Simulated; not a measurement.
# LiSe2F: results and run times by method

LiSe2F has 4 atoms, and is taken here as neutral and with spin multiplicity 1. A run at the r²SCAN-D4/def2-SVP level (87 basis functions) finished in 4.2 s, on 1 thread of an Arm Neoverse V1. Every run below took under ten seconds.

Neighbour distances: Se–Se 2.16 Å, Li–F 1.54 Å. No bond of normal length joins LiF and Se2, which come within 2.78 Å. Single points, computed with an electronic-structure code. Each one ran with 1 thread of an Arm Neoverse V1.
- r²SCAN-D4 (def2-SVP, 87 functions; no search from other starts): 4.2 s; energy −4909.77658 hartree
- HF (STO-3G, 46 functions): 1.9 s; energy −4852.43964 hartree

No cost ratio is given, since the runs differ in settings.

The r²SCAN-D4/def2-SVP run was launched with `dft run input.yaml --threads 1 --pin off --max-ram 2610MiB --events-out events.jsonl --progress --plain --runs-dir runs`.

Each time is the wall time of a single run on a shared host, where other jobs can slow it. The times of the program are those of a development build of December 2026. Unless noted, its times include a search for a lower state from other starts. Results belong to these settings; their convergence is not shown here.
